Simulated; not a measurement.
What PBE and CCSD(T) cost for SiH2

SiH2 has 3 atoms, and is taken here as neutral and with spin multiplicity 5, which need not be its ground state. A run at the CCSD(T)/def2-QZVPP level (130 basis functions) finished in 6.0 s, on 4 threads of an Arm Neoverse V2.

Neighbour distances: Si–H 1.49 Å. Single points, run with an electronic-structure code.

Method         Basis                       Energy (hartree)  Correlation energy (hartree)  Wall time  Hardware                                           Notes
PBE            cc-pVDZ (28 functions)      −290.13119        –                             0.87 s     1 thread, Arm Neoverse V2                          unrestricted
revPBE         cc-pVDZ (28 functions)      −290.22916        –                             0.90 s     1 thread, Arm Neoverse V2                          unrestricted
r²SCAN         cc-pVDZ (28 functions)      −290.25795        –                             2.0 s      1 thread, Arm Neoverse V2                          unrestricted
HF             cc-pVDZ (28 functions)      −289.71989        –                             0.21 s     1 thread, Arm Neoverse V2                          unrestricted
B3LYP          cc-pVDZ (28 functions)      −290.29667        –                             0.66 s     1 thread, Arm Neoverse V2                          unrestricted
HSE06          cc-pVDZ (28 functions)      −290.15185        –                             0.81 s     1 thread, Arm Neoverse V2                          unrestricted
ωB97M-V        cc-pVDZ (28 functions)      −290.23405        –                             2.9 s      1 thread, Arm Neoverse V2                          unrestricted
B2PLYP         cc-pVDZ (28 functions)      −290.14321        –                             1.0 s      1 thread, Arm Neoverse V2                          5 frozen orbitals; unrestricted
MP2            6-31G* (23 functions)       −289.73752        −0.05269                      0.27 s     1 thread, Arm Neoverse V2                          5 frozen orbitals; restricted open-shell; also forces
RPA@PBE        cc-pVDZ (28 functions)      −289.87122        −0.16017                      2.1 s      1 thread, Arm Neoverse V2                          5 frozen orbitals; unrestricted
MRCISD+Q(6,7)  6-31G* (23 functions)       −289.75952        –                             0.90 s     1 thread, Arm Neoverse V2                          frozen core; restricted open-shell
CCSD(T)        cc-pVDZ (28 functions)      −289.80816        −0.08827                      0.60 s     1 thread, Arm Neoverse V2                          5 frozen orbitals; unrestricted
CCSD(T)        def2-QZVPP (130 functions)  −289.85702        −0.11247                      6.0 s      4 threads, Arm Neoverse V2                         5 frozen orbitals; unrestricted
CCSDT(Q)       cc-pVDZ (28 functions)      −289.80903        −0.08913                      1.8 s      1 thread, Arm Neoverse V2                          5 frozen orbitals; unrestricted
CCSDTQ         cc-pVDZ (28 functions)      −289.80905        −0.09269                      8.5 s      1 thread, Arm Neoverse V2                          5 frozen orbitals; restricted open-shell
full CI        cc-pVDZ (28 functions)      −289.80906        –                             4.3 s      1 thread, Arm Neoverse V2                          5 frozen orbitals; restricted open-shell
full CI        cc-pVDZ (28 functions)      −289.80906        –                             4.0 s      1 × NVIDIA H100 + 1 thread, AMD EPYC 7R13 (Zen 3)  5 frozen orbitals; restricted open-shell

No ratio to PBE/cc-pVDZ is drawn for the higher levels, because of different hardware or settings or searches for a lower state. CCSDT(Q)/cc-pVDZ lies 0.87 millihartree below CCSD(T)/cc-pVDZ.

The CCSD(T)/def2-QZVPP run was launched with:
    dft run in.yaml --threads 4 --pin off --events-out ev --progress --plain --max-ram 9574MiB

Times are wall-clock times, each measured once on a host shared with other jobs, which makes it rough. Other jobs may have used the GPU too. The times of the program are those of a development build of December 2026. Unless noted, its times include a search for a lower state from other starts. Results belong to these settings; their convergence is not shown here.
